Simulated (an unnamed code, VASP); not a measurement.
# BaWO4 at 5 levels of theory: results, times and hardware

The system is a crystal of composition BaWO4. A run at the HSE06 level (12 atoms, 6×6×6 k mesh) needed 2.6 min in the unnamed code, on one NVIDIA H100 GPU and 2 threads of an AMD EPYC 7R13 (Zen 3).

Cell: 12 atoms, space group I4_1/a, edges of 7.525 Å, angles of 135.8°, 135.8° and 64.3°, 17.04 Å³ per atom. Single points with forces and stress, run with the unnamed code. Settings: no spin polarisation.
- PBE+U (plane waves to 420 eV with PAW; 6×6×6 mesh; U = 6.2 eV on W; also populations): 15 s on 4 threads of an Arm Neoverse V1; gap 4.83 eV, pressure 1.7 GPa, largest force 0.198 eV/Å
- r²SCAN (plane waves to 500 eV with PAW; 7×7×7 mesh; also bands on a path and band characters): 62 s on 4 threads of an Intel Xeon Platinum 8259CL (Cascade Lake); gap 5.16 eV, pressure −2.2 GPa, largest force 0.452 eV/Å
- HSE06 (plane waves to 420 eV with PAW; 6×6×6 mesh; also fields on a grid): 2.6 min on one NVIDIA H100 GPU and 2 threads of an AMD EPYC 7R13 (Zen 3); gap 6.24 eV, pressure −3.2 GPa, largest force 0.881 eV/Å
- PBE0 (plane waves to 420 eV with PAW; 6×6×6 mesh): 2.4 min on one NVIDIA H100 GPU and 2 threads of an AMD EPYC 7R13 (Zen 3); gap 7.01 eV, pressure −3.2 GPa, largest force 0.870 eV/Å

No ratio to PBE+U is drawn for r²SCAN, HSE06 or PBE0, since the runs differ in hardware and settings. From PBE+U to HSE06 the gap goes from 4.83 to 6.24 eV.

The starting cell is the same as above. Relaxations of the atoms, computed with VASP 6.6.1. Settings: plane waves to 520 eV with PAW (Ba_sv, O, W_sv); a 3×3×3 k mesh; no spin polarisation. Each run used 1 MPI rank on an AMD EPYC (Zen 5).
- LDA: gap 4.60 eV
- r²SCAN: gap 5.16 eV

The gap is 0.56 eV wider with r²SCAN than with LDA.

Each step of the r²SCAN (VASP) run was launched with `mpirun -np 1 vasp_std > vasp.out`.

Each time is the wall time of a single run on a shared host, where other jobs can slow it. Other jobs may have used the GPU too. The unnamed code was a development build of December 2026, and later builds may differ in speed. Gaps are read on the k mesh, which can miss the band edges. The results hold for the settings shown, and need not be converged.
